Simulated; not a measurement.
# The cost of calculations on BSiH6S

BSiH6S has 9 atoms, and is taken here with a charge of +1 and with spin multiplicity 1. A run at the CCSD(T)/def2-TZVPP level (199 basis functions) took 38 s, on 2 threads of an Arm Neoverse V1. Every run below took under a minute.

Neighbour distances: B–Si 1.96 Å, S–H 1.35 to 1.38 Å, Si–H 1.51 Å, B–H 1.20 Å. No bond of normal length joins BSiH3 and H3S, which come within 3.22 Å. Single points, run with an electronic-structure code. Settings: def2-TZVPP (199 functions). Each one ran with 2 threads of an Arm Neoverse V1.
- PBE-D4: 2.1 s; energy −715.38921 hartree
- r²SCAN-D4: 4.0 s; energy −715.67789 hartree
- B3LYP-D4: 2.4 s; energy −715.81858 hartree
- PBE0-D4: 2.6 s; energy −715.45617 hartree, HOMO–LUMO gap 3.97 eV
- ωB97M-V: 8.5 s; energy −715.67711 hartree
- CCSD(T) (11 frozen orbitals): 38 s; energy −714.75960 hartree, correlation energy −0.47769 hartree

With matching settings and hardware, r²SCAN-D4 took about 1.9 times as long as PBE-D4, ωB97M-V about 4.1 times and CCSD(T) about 18 times.

The CCSD(T) run was launched with `dft run in.yaml --threads 2 --pin off --events-out ev --progress --plain --max-ram 4352MiB`.

Times are wall-clock times, each measured once on a shared host, where other jobs can slow it. The program was a development build of December 2026, and later builds may differ in speed. Unless noted, its times include a search for a lower state from other starts. Results belong to these settings; their convergence is not shown here.
